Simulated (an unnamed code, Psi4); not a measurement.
# How long does MP3 take for CrO3?

CrO3 has 4 atoms, and is taken here as neutral and with spin multiplicity 3, which need not be its ground state. A run at the MP3/def2-SVP level (73 basis functions) needed 11 s in Psi4, on 1 thread of an Intel Xeon 6975P-C (Granite Rapids).

Neighbour distances: Cr–O 1.58 to 1.72 Å. Single points, computed with the unnamed code. Settings: def2-TZVP (138 functions); unrestricted; no search from other starts; started from an earlier run. Each run used 4 threads of an Arm Neoverse V1.

| Method | Energy (hartree) | Correlation energy (hartree) | Notes |
| --- | --- | --- | --- |
| PBE-D4 | −1269.80778 | – |  |
| revPBE-D4 | −1270.09805 | – |  |
| B97M-V | −1269.88782 | – |  |
| r²SCAN-D4 | −1270.10123 | – |  |
| B3LYP-D4 | −1270.21667 | – |  |
| PBE0-D4 | −1269.72275 | – |  |
| r²SCANh-D4 | −1270.04097 | – |  |
| MP2 | −1268.85352 | −1.01311 | 8 frozen orbitals |
| RPA@PBE | −1269.49032 | −1.92770 | 8 frozen orbitals |

No ratio to PBE-D4 is drawn for the higher levels, because of a start from an earlier run. ⟨S²⟩ of the unrestricted determinant reaches 3.69, against 2.00 for a pure spin state.

Another geometry was used too. Neighbour distances: Cr–O 1.56 Å. Single points, run with Psi4 1.11. Settings: def2-SVP (73 functions); unrestricted. Each run used 1 thread of an Intel Xeon 6975P-C (Granite Rapids).

| Method | Energy (hartree) | Correlation energy (hartree) | Dipole (D) | Wall time | Notes |
| --- | --- | --- | --- | --- | --- |
| ωB97M-V | −1269.58242 | – | 2.23 | 86 s |  |
| DSD-PBEP86 | −1268.78501 | – | – | 27 s | 8 frozen orbitals; density fitting for correlation |
| MP3 | −1268.08756 | −0.80398 | – | 11 s | 8 frozen orbitals |

No ratio to ωB97M-V is drawn for DSD-PBEP86 or MP3, since the runs differ in settings. ⟨S²⟩ of the unrestricted determinant reaches 3.34, against 2.00 for a pure spin state.

The MP3/def2-SVP run was launched with `psi4 -n 1 job.in job.out`.

Each time is the wall time of a single run on a host shared with other jobs, which makes it rough. The results hold for the settings shown, and need not be converged.
